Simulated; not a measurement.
# How long does r²SCAN take for Si2H3Cl?

Si2H3Cl (SMILES [SiH][SiH2]Cl) has 6 atoms, and is taken here as neutral and with spin multiplicity 3, which need not be its ground state. A run at the r²SCAN-D4/def2-SVP level (69 basis functions) took 5.1 s, on 1 thread of an Intel Xeon at 2.5 GHz (Skylake/Cascade Lake). Every run below took under ten seconds.

Neighbour distances: Si–Cl 2.07 Å, Si–Si 2.25 Å, Si–H 1.46 to 1.47 Å. Single points, computed with an electronic-structure code. Settings: unrestricted. Hardware for each run: 1 thread of an Intel Xeon at 2.5 GHz (Skylake/Cascade Lake).

| Method | Basis | Energy (hartree) | Wall time | Notes |
| --- | --- | --- | --- | --- |
| r²SCAN-D4 | def2-SVP (69 functions) | −1040.53160 | 5.1 s | no search from other starts |
| HF | STO-3G (30 functions) | −1027.50051 | 0.45 s |  |

No ratio is drawn from the two times, since the runs differ in settings.

The r²SCAN-D4/def2-SVP run was launched with `dft run input.yaml --threads 1 --pin off --max-ram 2610MiB --events-out events.jsonl --progress --plain --runs-dir runs`.

Times are wall-clock times, each measured once on a host shared with other jobs, which makes it rough. The times of the program are those of a development build of December 2026. Unless noted, its times include a search for a lower state from other starts. Results belong to these settings; their convergence is not shown here.
